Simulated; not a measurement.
SnH2Se2F2 at 2 levels of theory: results, times and hardware

SnH2Se2F2 (SMILES [F][Sn]([F])([SeH])[SeH]) has 7 atoms, and is taken here as neutral and with spin multiplicity 3, which need not be its ground state. A run at the PBE0/def2-SVPD level (176 basis functions) finished in 40 s, on 2 threads of an Arm Neoverse V2. Every run below took under a minute.

Neighbour distances: Sn–Se 2.50 Å, Sn–F 1.93 Å, Se–H 1.47 Å. Single point, run with an electronic-structure code. Settings: def2-SVPD (176 functions); unrestricted; core potential. PBE0 took 40 s on 2 threads of an Arm Neoverse V2. Result: energy −5216.80824 hartree.

Another geometry was used too. Neighbour distances: Sn–Se 2.57 Å, Sn–F 2.02 to 2.03 Å, Se–H 1.44 Å. Single point, run with an electronic-structure code. Settings: def2-SVP (128 functions); unrestricted; no search from other starts; core potential. r²SCAN-D4 took 6.0 s on 2 threads of an Arm Neoverse V2. Result: energy −5217.54715 hartree.

The PBE0/def2-SVPD run was launched with:
    dft run input.yaml --threads 2 --pin off --max-ram 6090MiB --events-out events.jsonl --progress --plain --runs-dir runs

Times are wall-clock times, each measured once on a shared host, where other jobs can slow it. The program was a development build of December 2026, and later builds may differ in speed. Unless noted, its times include a search for a lower state from other starts. The results hold for the settings shown, and need not be converged.
